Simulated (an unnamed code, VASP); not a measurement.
# What PBE cost for LiCuO2

The system is a crystal of composition LiCuO2.

Cell: 4 atoms, space group R-3m, edges of 5.072 Å, angles of 33.7°, 8.97 Å³ per atom. Single points with forces and stress, run with the unnamed code. Settings: a 12×12×12 k mesh; no spin polarisation. Each one ran with 1 thread of an Arm Neoverse V1.

| Method | Basis | Gap (eV) | Pressure (GPa) | Largest force (eV/Å) | Wall time |
| --- | --- | --- | --- | --- | --- |
| PBE | PAW, 420 eV | none | −0.8 | 0.197 | 7.5 s |
| PBEsol | PAW, 420 eV | none | −7.3 | 0.498 | 7.6 s |
| r²SCAN | PAW, 500 eV | none | −7.2 | 0.501 | 20 s |

No ratio to PBE is drawn for r²SCAN, since the runs differ in settings.

Another cell: 4 atoms, space group R-3m, edges of 2.974, 2.974 and 4.998 Å, angles of 72.7°, 107.3° and 120°, 8.99 Å³ per atom. Single point with forces, stress, populations and fields on a grid, computed with VASP 6.6.1. Settings: plane waves to 650 eV with PAW (Cu, Li_sv, O); a 3×3×3 k mesh; spin-polarised; HSE06. Result: gap 1.25 eV, pressure −13.9 GPa, largest force 1.763 eV/Å, net moment 2.00 μB.

The forces show that the atoms are well away from equilibrium.

Starting cell: 4 atoms, space group R-3m, edges of 6.060 Å, angles of 27.2°, 10.27 Å³ per atom. Relaxation of cell and atoms, run with the unnamed code. Settings: plane waves to 500 eV with PAW; a 10×10×10 k mesh; no spin polarisation. r²SCAN+rVV10 took 2.1 min on 2 threads of an Intel Xeon at 2.5 GHz (Skylake/Cascade Lake). Result: relaxed volume 10.21 Å³/atom, no gap.

Each step of the HSE06 run was launched with `mpirun -np 1 vasp_std > vasp.out`.

Each time is the wall time of a single run on a shared host, where other jobs can slow it. The unnamed code was a development build of December 2026, and later builds may differ in speed. Gaps are read on the k mesh, which can miss the band edges. The 3×3×3 mesh is coarse, and a denser one would cost more. The results hold for the settings shown, and need not be converged.
